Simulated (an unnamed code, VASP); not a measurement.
# RbAgBr2: results and run times by method

The system is a crystal of composition RbAgBr2. A run at the G₀W₀@PBE level (4 atoms, 4×4×4 k mesh) finished in 37 min in VASP, with 1 MPI rank on an AMD EPYC (Zen 5).

Cell: 4 atoms, space group R-3m, edges of 7.756 Å, angles of 33.3°, 31.26 Å³ per atom. Single points, computed with VASP 6.6.1. Settings: no spin polarisation.

| Method | Basis | k mesh | Gap (eV) | Pressure (GPa) | Largest force (eV/Å) | Wall time | Hardware | Notes |
| --- | --- | --- | --- | --- | --- | --- | --- | --- |
| PBE | PAW (Ag, Br, Rb_sv), 500 eV | 4×4×4 | 2.18 | 0.8 | 0.006 | 99 s | 1 MPI rank, AMD EPYC (Zen 5) | also forces and stress |
| r²SCAN | PAW (Ag, Br, Rb_sv), 550 eV | 4×4×4 | 2.71 | 0.0 | 0.000 | 7.5 min | 1 MPI rank, AMD EPYC (Zen 5) | also forces, stress and fields on a grid |
| HSE06 | PAW (Ag, Br, Rb_sv), 400 eV | 4×4×4 | 3.53 | 0.5 | 0.046 | 2.1 h | 1 MPI rank, Intel Xeon (Emerald Rapids) | also forces and stress |
| G₀W₀@LDA | PAW (Ag_GW, Br_GW, Rb_sv_GW), 500 eV | 2×2×2 | 3.54 | – | – | 7.0 min | 1 MPI rank, Intel Xeon | 183 bands; screening to 100 eV; PRECFOCK = Fast |
| G₀W₀@PBE | PAW (Ag_GW, Br_GW, Rb_sv_GW), 500 eV | 4×4×4 | 3.96 | – | – | 37 min | 1 MPI rank, AMD EPYC (Zen 5) | 47 bands; screening to 100 eV; PRECFOCK = Fast |

No ratio to PBE is drawn for the higher levels, since the runs differ in hardware or settings. The 3.54 eV of G₀W₀@LDA is a quasiparticle gap; its starting point has 1.85 eV. The times of r²SCAN and HSE06 include a first step with PBE, which took 89 s and 48 s. Of the 37 min for G₀W₀@PBE, the GW step itself took 16 min.

The cell is the same as above. Single points with forces, stress and bands on a path, computed with the unnamed code. Settings: no spin polarisation. Each one ran with 2 threads of an Arm Neoverse N1.

| Method | Basis | k mesh | Gap (eV) | Pressure (GPa) | Largest force (eV/Å) |
| --- | --- | --- | --- | --- | --- |
| PBE | PAW, 420 eV | 6×6×6 | 2.19 | 0.8 | 0.011 |
| r²SCAN | PAW, 500 eV | 6×6×6 | 2.75 | 0.0 | 0.005 |
| HSE06 | PAW, 420 eV | 4×4×4 | 3.55 | 0.6 | 0.053 |

No ratio to PBE is drawn for r²SCAN or HSE06, since the runs differ in settings.

Starting cell: 4 atoms, space group R-3m, edges of 7.820 Å, angles of 33.4°, 32.34 Å³ per atom. Relaxation of cell and atoms, run with the unnamed code. Further output: fields on a grid. Settings: plane waves to 500 eV with PAW; a 6×6×6 k mesh; no spin polarisation. r²SCAN result: relaxed volume 31.26 Å³/atom, gap 2.75 eV.

Each step of the G₀W₀@PBE run was launched with `mpirun -np 1 vasp_std > vasp.out`.

Times are wall-clock times, each measured once on a shared host, where other jobs can slow it. The unnamed code was a development build of December 2026. Gaps are read on the k mesh, which can miss the band edges. The 2×2×2 mesh is coarse, and a denser one would cost more. Results belong to these settings; their convergence is not shown here.
